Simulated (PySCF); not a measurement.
# C6H13BO3: results and run times by method

C6H13BO3 (SMILES OB(O)C1CCCCOC1) has 23 atoms, and is taken here as neutral and with spin multiplicity 1. A run at the PBE0/def2-SVP level (205 basis functions) took 17 s in PySCF, on 1 thread of an Intel Xeon Platinum 8581C (Emerald Rapids). Every run below took under a minute.

Neighbour distances include: C–O 1.41 Å, B–O 1.35 to 1.36 Å, C–C 1.53 to 1.54 Å, B–C 1.61 Å. Single point, run with PySCF 2.14.0 (with in-house routines). Settings: def2-SVP (205 functions); density fitting. PBE0 took 17 s on 1 thread of an Intel Xeon Platinum 8581C (Emerald Rapids). Result: energy −486.17670 hartree, HOMO–LUMO gap 7.67 eV, dipole 3.54 D.

The geometry is the same as above. NMR calculation, computed with PySCF 2.14.0 (with in-house routines). Settings: 6-31G* (166 functions); density fitting. KT2 took 36 s on 1 thread of an Intel Xeon Platinum 8581C (Emerald Rapids). Result: mean C shielding 149.6 ppm, mean H shielding 29.70 ppm, HOMO–LUMO gap 5.70 eV.

Each time is the wall time of a single run on a shared host, where other jobs can slow it. The results hold for the settings shown, and need not be converged.
